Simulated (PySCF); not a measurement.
# CEuO at 2 levels of theory: results, times and hardware

CEuO has 3 atoms, and is taken here with a charge of +2 and with spin multiplicity 1. A run at the r²SCAN level (59 basis functions) needed 2.0 s in PySCF, on 2 threads of an Intel Xeon Platinum 8488C (Sapphire Rapids), building on an earlier run. Every run below took under ten seconds.

Neighbour distances: Eu–C 2.85 Å, C–O 1.12 Å. Single points with forces, computed with PySCF 2.14.0. Settings: Eu lcecp-0-SVP with ECP53, C def2-SVP, O def2-SVP (59 functions); density fitting; 7 f electrons in the core, outside the multiplicity; started from an earlier run. Each run used 2 threads of an Intel Xeon Platinum 8488C (Sapphire Rapids).
- BP86: 1.6 s; energy −142.03804 hartree, HOMO–LUMO gap 7.14 eV
- r²SCAN: 2.0 s; energy −141.94543 hartree, HOMO–LUMO gap 7.97 eV

No cost ratio is given, because of a start from an earlier run.

The r²SCAN run was launched with `OMP_NUM_THREADS=2 python run.py`.

Each time is the wall time of a single run on a shared host, where other jobs can slow it. The results hold for the settings shown, and need not be converged.
